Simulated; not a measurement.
# How long does CCSD(T) take for C2H5AlZn?

C2H5AlZn (SMILES [CH3][Al]1[CH2][Zn]1) has 9 atoms, and is taken here as neutral and with spin multiplicity 1. A run at the CCSD(T)/def2-TZVPP level (238 basis functions) finished in 90 s, on 4 threads of an Arm Neoverse V1. Every run below took under five minutes.

Neighbour distances: Zn–Al 2.47 Å, Zn–C 2.22 Å, Al–C 1.89 to 1.95 Å, C–H 1.09 to 1.10 Å. Single points, run with an electronic-structure code. Hardware for each run: 4 threads of an Arm Neoverse V1.

| Method | Basis | Energy (hartree) | Correlation energy (hartree) | HOMO–LUMO gap (eV) | Dipole (D) | Wall time | Notes |
| --- | --- | --- | --- | --- | --- | --- | --- |
| LDA | def2-TZVPP (238 functions) | −2096.32116 | – | 1.50 | – | 2.0 s |  |
| revPBE-D4 | def2-TZVPP (238 functions) | −2100.84371 | – | 1.54 | – | 2.0 s |  |
| B97M-V | def2-TZVPP (238 functions) | −2100.60548 | – | 1.65 | – | 9.5 s |  |
| r²SCAN-D4 | def2-TZVPP (238 functions) | −2100.92529 | – | 1.76 | 0.75 | 4.8 s | also forces |
| BHLYP-D4 | def2-TZVPP (238 functions) | −2100.92230 | – | 4.35 | – | 3.5 s |  |
| HSE06-D4 | def2-TZVPP (238 functions) | −2100.54320 | – | 2.23 | – | 3.4 s |  |
| PBE0-D4 | def2-TZVPP (238 functions) | −2100.55571 | – | 2.97 | – | 3.0 s |  |
| PBE-QIDH | def2-TZVPP (238 functions) | −2100.19653 | – | – | – | 5.5 s | 16 frozen orbitals |
| MP2 | def2-QZVPP (434 functions) | −2099.36648 | −1.00311 | – | – | 21 s | 16 frozen orbitals |
| RPA@PBE | def2-TZVPP (238 functions) | −2099.62731 | −1.38450 | – | – | 4.3 s | 16 frozen orbitals |
| CCSD(T) | def2-TZVPP (238 functions) | −2099.27478 | −0.96279 | – | – | 90 s | 16 frozen orbitals |

On like hardware and at like settings, PBE-QIDH/def2-TZVPP took about 2.7 times as long as LDA/def2-TZVPP, RPA@PBE/def2-TZVPP about 2.1 times and CCSD(T)/def2-TZVPP about 44 times. No ratio to LDA/def2-TZVPP is drawn for r²SCAN-D4/def2-TZVPP or MP2/def2-QZVPP, since the runs differ in settings.

The CCSD(T)/def2-TZVPP run was launched with `dft run in.yaml --threads 4 --pin off --events-out ev --progress --plain --max-ram 10444MiB`.

Each time is the wall time of a single run on a host shared with other jobs, which makes it rough. The program was a development build of December 2026, and later builds may differ in speed. Unless noted, its times include a search for a lower state from other starts. The results hold for the settings shown, and need not be converged.
